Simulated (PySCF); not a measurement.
# C4H5Se: results and run times by method

C4H5Se (SMILES C1=CC[Se+]=C1) has 10 atoms, and is taken here with a charge of +1 and with spin multiplicity 1. A run at the B3LYP-D3(BJ)/def2-TZVP level (202 basis functions) took 17 s in PySCF, on 1 thread of an Arm Neoverse N1. Every run below took under a minute.

Neighbour distances: C–Se 1.80 to 1.94 Å, C–C 1.37 to 1.47 Å, C–H 1.09 to 1.11 Å. Single points, run with PySCF 2.14.0 (with in-house routines). Settings: def2-TZVP (202 functions); density fitting. Hardware for each run: 1 thread of an Arm Neoverse N1.
- OPBE: 32 s; energy −2557.38612 hartree, HOMO–LUMO gap 2.93 eV
- PBE-D3(BJ): 33 s; energy −2556.19616 hartree, HOMO–LUMO gap 2.88 eV
- B3LYP-D3(BJ): 17 s; energy −2556.80217 hartree, HOMO–LUMO gap 4.23 eV
- CAM-B3LYP-D3(BJ): 18 s; energy −2556.77997 hartree, HOMO–LUMO gap 6.86 eV
- PBE0-D3(BJ): 16 s; energy −2556.28298 hartree, HOMO–LUMO gap 4.62 eV

On like hardware and at like settings, PBE0-D3(BJ) took about 0.50 times as long as PBE-D3(BJ). A ratio under one can come from fewer iterations or a quieter host.

Each time is the wall time of a single run on a shared host, where other jobs can slow it. The results hold for the settings shown, and need not be converged.
